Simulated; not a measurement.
# Timings for SiH5O2: PBE, CCSD(T) and more

SiH5O2 has 8 atoms, and is taken here with a charge of +1 and with spin multiplicity 1. A run at the CCSD(T)/def2-TZVPP level (174 basis functions) needed 30 s, on 2 threads of an Intel Xeon Platinum 8259CL (Cascade Lake). Every run below took under a minute.

Neighbour distances: Si–O 1.78 Å, Si–H 1.52 Å, O–H 0.96 to 1.08 Å. No bond of normal length joins SiH3O and H2O, which come within 1.35 Å. Single points, run with an electronic-structure code. Settings: def2-TZVPP (174 functions). Each run used 2 threads of an Intel Xeon Platinum 8259CL (Cascade Lake).
- PBE-D4: 2.3 s; energy −442.43864 hartree
- r²SCAN-D4: 3.6 s; energy −442.63981 hartree
- B3LYP-D4: 3.0 s; energy −442.78215 hartree
- PBE0-D4: 2.9 s; energy −442.46443 hartree, HOMO–LUMO gap 4.75 eV
- ωB97M-V: 7.5 s; energy −442.67617 hartree
- CCSD(T) (7 frozen orbitals): 30 s; energy −442.04997 hartree, correlation energy −0.65843 hartree

With matching settings and hardware, r²SCAN-D4 took about 1.5 times as long as PBE-D4, ωB97M-V about 3.3 times and CCSD(T) about 13 times.

The CCSD(T) run was launched with `dft run in.yaml --threads 2 --pin off --events-out ev --progress --plain --max-ram 4352MiB`.

Times are wall-clock times, each measured once on a host shared with other jobs, which makes it rough. The program was a development build of December 2026, and later builds may differ in speed. Unless noted, its times include a search for a lower state from other starts. The results hold for the settings shown, and need not be converged.
